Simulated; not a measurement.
# What BLYP and CCSD(T) cost for Si3H7O

Si3H7O (SMILES O[Si]([SiH3])[SiH3]) has 11 atoms, and is taken here as neutral and with spin multiplicity 2. A run at the CCSD(T)/def2-TZVPP level (255 basis functions) finished in 13 min, on 4 threads of an Intel Xeon Platinum 8259CL (Cascade Lake).

Neighbour distances: Si–Si 2.33 to 2.34 Å, Si–O 1.66 Å, Si–H 1.49 Å, O–H 0.96 Å. Single points, computed with an electronic-structure code. Settings: unrestricted. Hardware for each run: 4 threads of an Intel Xeon Platinum 8259CL (Cascade Lake).

| Method | Basis | Energy (hartree) | Correlation energy (hartree) | Dipole (D) | Wall time | Notes |
| --- | --- | --- | --- | --- | --- | --- |
| BLYP-D4 | def2-TZVPP (255 functions) | −947.95190 | – | – | 5.5 s |  |
| revPBE-D4 | def2-TZVPP (255 functions) | −947.78428 | – | – | 5.5 s |  |
| B97M-V | def2-TZVPP (255 functions) | −947.71910 | – | – | 15 s |  |
| r²SCAN-D4 | def2-TZVPP (255 functions) | −947.84902 | – | 1.23 | 10 s | also forces |
| HSE06-D4 | def2-TZVPP (255 functions) | −947.49755 | – | – | 10 s |  |
| PBE0-D4 | def2-TZVPP (255 functions) | −947.52184 | – | – | 8.5 s |  |
| r²SCAN0-D4 | def2-TZVPP (255 functions) | −947.82698 | – | – | 14 s |  |
| PBE-QIDH | def2-TZVPP (255 functions) | −947.24354 | – | – | 12 s | 16 frozen orbitals |
| MP2 | def2-QZVPP (477 functions) | −946.47818 | −0.64304 | – | 39 s | 16 frozen orbitals |
| RPA@PBE | def2-TZVPP (255 functions) | −946.83433 | −1.09667 | – | 7.0 s | 16 frozen orbitals |
| CCSD(T) | def2-TZVPP (255 functions) | −946.48624 | −0.68201 | – | 13 min | 16 frozen orbitals |

No ratio to BLYP-D4/def2-TZVPP is drawn for the higher levels, because of different settings or searches for a lower state.

The CCSD(T)/def2-TZVPP run was launched with `dft run in.yaml --threads 4 --pin off --events-out ev --progress --plain --max-ram 10444MiB`.

Each time is the wall time of a single run on a shared host, where other jobs can slow it. The times of the program are those of a development build of December 2026. Unless noted, its times include a search for a lower state from other starts. The results hold for the settings shown, and need not be converged.
